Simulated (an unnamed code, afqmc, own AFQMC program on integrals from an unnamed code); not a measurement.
# How long does AFQMC/CISD take for C2H6FGe?

C2H6FGe has 10 atoms, and is taken here with a charge of +1 and with spin multiplicity 1. A run at the AFQMC/CISD/def2-TZVP level (177 basis functions) needed 5.9 min in afqmc, on one NVIDIA H100 GPU and 2 threads of an AMD EPYC 7R13 (Zen 3), building on an earlier run.

Neighbour distances: Ge–F 1.76 Å, Ge–C 1.92 to 1.94 Å, Ge–H 1.54 Å, C–H 1.09 to 1.10 Å. The geometry need not be a minimum. Single points, run with the unnamed code.

| Method | Basis | Energy (hartree) | Correlation energy (hartree) | Hardware | Notes |
| --- | --- | --- | --- | --- | --- |
| PBE | def2-TZVP (177 functions) | −2255.84262 | – | 1 thread, AMD EPYC 7R13 (Zen 3) | unrestricted |
| r²SCAN | def2-TZVP (177 functions) | −2256.26657 | – | 1 thread, AMD EPYC 7R13 (Zen 3) | unrestricted |
| HF | def2-TZVP (177 functions) | −2253.78114 | – | 1 × NVIDIA H100 + 1 thread, AMD EPYC 7R13 (Zen 3) | unrestricted |
| B3LYP | def2-TZVP (177 functions) | −2256.42219 | – | 1 thread, AMD EPYC 7R13 (Zen 3) | unrestricted |
| PBE0 | def2-TZVP (177 functions) | −2255.90748 | – | 1 thread, AMD EPYC 7R13 (Zen 3) | unrestricted |
| ωB97M-V | def2-TZVP (177 functions) | −2256.17692 | – | 1 thread, AMD EPYC 7R13 (Zen 3) | unrestricted |
| B2PLYP | def2-TZVP (177 functions) | −2255.82278 | – | 1 thread, AMD EPYC 7R13 (Zen 3) | 17 frozen orbitals; unrestricted |
| CCSD(T) | def2-TZVPP (225 functions) | −2254.51609 | −0.73281 | 1 × NVIDIA H100 + 1 thread, AMD EPYC 7R13 (Zen 3) | 17 frozen orbitals |
| CCSD(T) | def2-QZVPP (440 functions) | −2254.61525 | −0.78097 | 1 × NVIDIA H100 + 1 thread, AMD EPYC 7R13 (Zen 3) | 17 frozen orbitals |

No ratio to PBE/def2-TZVP is drawn for the higher levels, because of different hardware or settings or searches for a lower state. ⟨S²⟩ of the unrestricted determinant reaches 0.19, against 0.00 for a pure spin state.

The geometry is the same as above. Single point, computed with afqmc (an in-house AFQMC program). Settings: def2-TZVP (177 functions); 24 correlated electrons; integrals made beforehand. AFQMC/CISD (phaseless, with the CISD trial state; statistical error 0.45 millihartree; time includes a release of the constraint) took 5.9 min on one NVIDIA H100 GPU and 2 threads of an AMD EPYC 7R13 (Zen 3). Result: energy −2254.50563 hartree.

The AFQMC/CISD/def2-TZVP run was launched with `afqmc ham --method phaseless --trial cisd --walkers 700 --populations 10 --least-time 60 --time-step 0.005 --steps-per-block 50 --equilibration-blocks 28 --max-blocks 4000 --target-error 0.0003 --factor-cut 1e-05 --seed 2190 --release-times 0.21,0.42,0.63,0.9 --release-step 0.03 --release-every 5 --taylor-order 6`.

Times are wall-clock times, each measured once on a shared host, where other jobs can slow it. Other jobs may have used the GPU too. The results hold for the settings shown, and need not be converged.
